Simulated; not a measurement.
# What PBE and CCSD(T) cost for C3H8BCl

C3H8BCl has 13 atoms, and is taken here as neutral and with spin multiplicity 1. A run at the CCSD(T)/def2-TZVPP level (278 basis functions) took 5.8 min, on 4 threads of an Arm Neoverse N1. Every run below took under ten minutes.

Neighbour distances include: C–Cl 1.84 Å, B–Cl 2.30 Å, C–C 1.50 Å, B–C 1.56 to 1.57 Å. Single points, run with an electronic-structure code. Each one ran with 4 threads of an Arm Neoverse N1.

| Method | Basis | Energy (hartree) | Correlation energy (hartree) | HOMO–LUMO gap (eV) | Dipole (D) | Wall time | Notes |
| --- | --- | --- | --- | --- | --- | --- | --- |
| PBE-D4 | def2-TZVPP (278 functions) | −603.85507 | – | 5.49 | 1.66 | 4.8 s | also forces |
| r²SCAN-D4 | def2-TZVPP (278 functions) | −604.12881 | – | 6.11 | 1.77 | 9.0 s | also forces |
| PBE0-D4 | def2-TZVPP (278 functions) | −603.92206 | – | 7.83 | – | 5.5 s |  |
| ωB97M-V | def2-TZVPP (278 functions) | −604.14062 | – | 11.99 | 1.74 | 22 s | also forces |
| ωB97X-V | def2-TZVPP (278 functions) | −604.14465 | – | 12.40 | – | 15 s |  |
| B2PLYP | def2-TZVPP (278 functions) | −603.97562 | – | – | – | 11 s | 9 frozen orbitals |
| MP2 | def2-QZVPP (538 functions) | −603.40921 | −0.88154 | – | – | 48 s | 9 frozen orbitals |
| CCSD(T) | def2-TZVPP (278 functions) | −603.42675 | −0.91849 | – | – | 5.8 min | 9 frozen orbitals |

With matching settings and hardware, r²SCAN-D4/def2-TZVPP took about 1.9 times as long as PBE-D4/def2-TZVPP, and ωB97M-V/def2-TZVPP about 4.6 times. No ratio to PBE-D4/def2-TZVPP is drawn for the other higher levels, since the runs differ in settings.

The CCSD(T)/def2-TZVPP run was launched with `dft run in.yaml --threads 4 --pin off --events-out ev --progress --plain --max-ram 10444MiB`.

Each time is the wall time of a single run on a host shared with other jobs, which makes it rough. The program was a development build of December 2026, and later builds may differ in speed. Unless noted, its times include a search for a lower state from other starts. The results hold for the settings shown, and need not be converged.
